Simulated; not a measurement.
# C6H7BO at 3 levels of theory: results, times and hardware

C6H7BO (SMILES BC1=CC(C=O)=CC1) has 15 atoms, and is taken here as neutral and with spin multiplicity 1. A run at the CCSD(T)/def2-SVP level (147 basis functions) needed 84 s, on 2 threads of an Arm Neoverse V1. Every run below took under five minutes.

Neighbour distances include: C–O 1.21 Å, C–C 1.37 to 1.52 Å, B–C 1.53 Å, C–H 1.09 to 1.12 Å. Single points, computed with an electronic-structure code. Hardware for each run: 2 threads of an Arm Neoverse V1.
- MP2 (def2-TZVPP, 346 functions; 8 frozen orbitals): 23 s; energy −332.17405 hartree, correlation energy −1.26934 hartree
- CCSD(T) (def2-SVP, 147 functions; 8 frozen orbitals): 84 s; energy −331.67532 hartree, correlation energy −1.14060 hartree

No ratio is drawn from the two times, since the runs differ in settings.

Another geometry was used too. Neighbour distances include: C–O 1.21 Å, C–C 1.36 to 1.51 Å, B–C 1.53 Å, C–H 1.07 to 1.11 Å. Single point, computed with an electronic-structure code. Settings: def2-SVP (147 functions); no search from other starts. r²SCAN-D4 took 3.9 s on 2 threads of an Arm Neoverse V1. Result: energy −332.42411 hartree, HOMO–LUMO gap 2.96 eV.

The CCSD(T)/def2-SVP run was launched with `dft run input.yaml --threads 2 --pin off --max-ram 5220MiB --events-out events.jsonl --progress --plain --runs-dir runs`.

Each time is the wall time of a single run on a host shared with other jobs, which makes it rough. The times of the program are those of a development build of December 2026. Unless noted, its times include a search for a lower state from other starts. The results hold for the settings shown, and need not be converged.
